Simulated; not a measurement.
# CAlO at 12 levels of theory: results, times and hardware

CAlO has 3 atoms, and is taken here as neutral and with spin multiplicity 6, which need not be its ground state. A run at the CCSDT(Q)/cc-pVTZ level (94 basis functions) finished in 37 s, on one NVIDIA H100 GPU and 2 threads of an AMD EPYC 7R13 (Zen 3). Every run below took under a minute.

Neighbour distances: Al–O 1.82 Å, C–O 1.18 Å. Single points, run with an electronic-structure code.

| Method | Basis | Energy (hartree) | Correlation energy (hartree) | Dipole (D) | Wall time | Hardware | Notes |
| --- | --- | --- | --- | --- | --- | --- | --- |
| PBE | cc-pVTZ (94 functions) | −355.17795 | – | – | 4.8 s | 1 × NVIDIA H100 + 2 threads, AMD EPYC 7R13 (Zen 3) | unrestricted |
| r²SCAN | cc-pVTZ (94 functions) | −355.37261 | – | 0.05 | 3.0 s | 1 × NVIDIA H100 + 2 threads, AMD EPYC 7R13 (Zen 3) | unrestricted; also forces |
| HF | cc-pVTZ (94 functions) | −354.42765 | – | – | 2.0 s | 1 thread, AMD EPYC 7R13 (Zen 3) | unrestricted |
| B3LYP | cc-pVTZ (94 functions) | −355.44767 | – | – | 1.4 s | 1 × NVIDIA H100 + 2 threads, AMD EPYC 7R13 (Zen 3) | unrestricted |
| PBE0 | cc-pVTZ (94 functions) | −355.20066 | – | 0.40 | 2.6 s | 1 × NVIDIA H100 + 2 threads, AMD EPYC 7R13 (Zen 3) | unrestricted; also forces |
| ωB97M-V | cc-pVTZ (94 functions) | −355.36609 | – | 1.05 | 2.0 s | 1 × NVIDIA H100 + 2 threads, AMD EPYC 7R13 (Zen 3) | unrestricted; also forces |
| PBE-QIDH | cc-pVTZ (94 functions) | −355.08688 | – | – | 2.9 s | 1 × NVIDIA H100 + 2 threads, AMD EPYC 7R13 (Zen 3) | 7 frozen orbitals; unrestricted |
| MP2 | def2-SVP (46 functions) | −354.45779 | −0.25699 | – | 0.18 s | 1 thread, Arm Neoverse V2 | 7 frozen orbitals; restricted open-shell; no search from other starts |
| RPA@PBE | cc-pVTZ (94 functions) | −354.97446 | −0.58695 | – | 9.0 s | 1 × NVIDIA H100 + 2 threads, AMD EPYC 7R13 (Zen 3) | 7 frozen orbitals; unrestricted |
| MRCISD+Q(5,8) | STO-3G (19 functions) | −349.91336 | – | – | 0.96 s | 1 thread, Arm Neoverse V2 | frozen core; restricted open-shell |
| CCSD(T) | cc-pVTZ (94 functions) | −354.78108 | −0.35343 | – | 7.0 s | 1 × NVIDIA H100 + 2 threads, AMD EPYC 7R13 (Zen 3) | 7 frozen orbitals; unrestricted; also forces |
| CCSD(T) | def2-QZVPP (184 functions) | −354.82162 | −0.37797 | – | 22 s | 4 threads, Intel Xeon at 2.6 GHz | 7 frozen orbitals; unrestricted |
| CCSDT(Q) | cc-pVTZ (94 functions) | −354.78285 | −0.35519 | – | 37 s | 1 × NVIDIA H100 + 2 threads, AMD EPYC 7R13 (Zen 3) | 7 frozen orbitals; unrestricted |

No ratio to PBE/cc-pVTZ is drawn for the higher levels, because of different hardware or settings or searches for a lower state. CCSDT(Q)/cc-pVTZ lies 1.77 millihartree below CCSD(T)/cc-pVTZ. The T1 diagnostic reaches 0.052, so coupled cluster is less dependable here than usual.

The CCSDT(Q)/cc-pVTZ run was launched with `dft run in.yaml --threads 2 --pin off --events-out ev --progress --plain --max-ram 15360MiB --backend cuda --devices 0, --max-vram 18GiB`.

Times are wall-clock times, each measured once on a host shared with other jobs, which makes it rough. Other jobs may have used the GPU too. The times of the program are those of a development build of December 2026. Unless noted, its times include a search for a lower state from other starts. Results belong to these settings; their convergence is not shown here.
